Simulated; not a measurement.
# The cost of calculations on Si2H4O2Cl2

Si2H4O2Cl2 (SMILES O[SiH2]O[SiH](Cl)Cl) has 10 atoms, and is taken here as neutral and with spin multiplicity 1. A run at the CCSD(T)/def2-TZVPP level (286 basis functions) finished in 8.0 s, on one NVIDIA H100 GPU and 2 threads of an AMD EPYC 7R13 (Zen 3).

Neighbour distances: Si–Cl 2.04 to 2.05 Å, Si–O 1.61 to 1.65 Å, Si–H 1.47 to 1.48 Å, O–H 0.96 Å. Single points, run with an electronic-structure code. Each run used one NVIDIA H100 GPU and 2 threads of an AMD EPYC 7R13 (Zen 3).

| Method | Basis | Energy (hartree) | Correlation energy (hartree) | HOMO–LUMO gap (eV) | Dipole (D) | Wall time | Notes |
| --- | --- | --- | --- | --- | --- | --- | --- |
| PBE-D4 | def2-TZVPP (286 functions) | −1651.78167 | – | 7.04 | 0.38 | 10 s | also forces |
| r²SCAN-D4 | def2-TZVPP (286 functions) | −1652.43692 | – | 7.88 | 0.37 | 13 s | also forces |
| B3LYP-D4 | def2-TZVPP (286 functions) | −1652.70469 | – | 8.95 | 0.33 | 9.5 s | also forces |
| PBE0-D4 | def2-TZVPP (286 functions) | −1651.91607 | – | 9.42 | – | 8.5 s |  |
| ωB97X-V | def2-TZVPP (286 functions) | −1652.33920 | – | 13.89 | – | 15 s |  |
| B2PLYP | def2-TZVPP (286 functions) | −1652.02584 | – | – | – | 10 s | 22 frozen orbitals |
| MP2 | def2-QZVPP (514 functions) | −1650.55086 | −1.18237 | – | – | 9.6 s | 22 frozen orbitals |
| CCSD(T) | def2-TZVPP (286 functions) | −1650.49795 | −1.18170 | – | – | 8.0 s | 22 frozen orbitals |

No ratio to PBE-D4/def2-TZVPP is drawn for the higher levels, because of different settings or a GPU on a shared host. A busy host probably lengthened these runs.

The CCSD(T)/def2-TZVPP run was launched with `dft run in.yaml --threads 2 --pin off --events-out ev --progress --plain --max-ram 32768MiB --backend cuda --devices 0, --max-vram 18GiB`.

Each time is the wall time of a single run on a shared host, where other jobs can slow it. Other jobs may have used the GPU too. The times of the program are those of a development build of December 2026. Unless noted, its times include a search for a lower state from other starts. The results hold for the settings shown, and need not be converged.
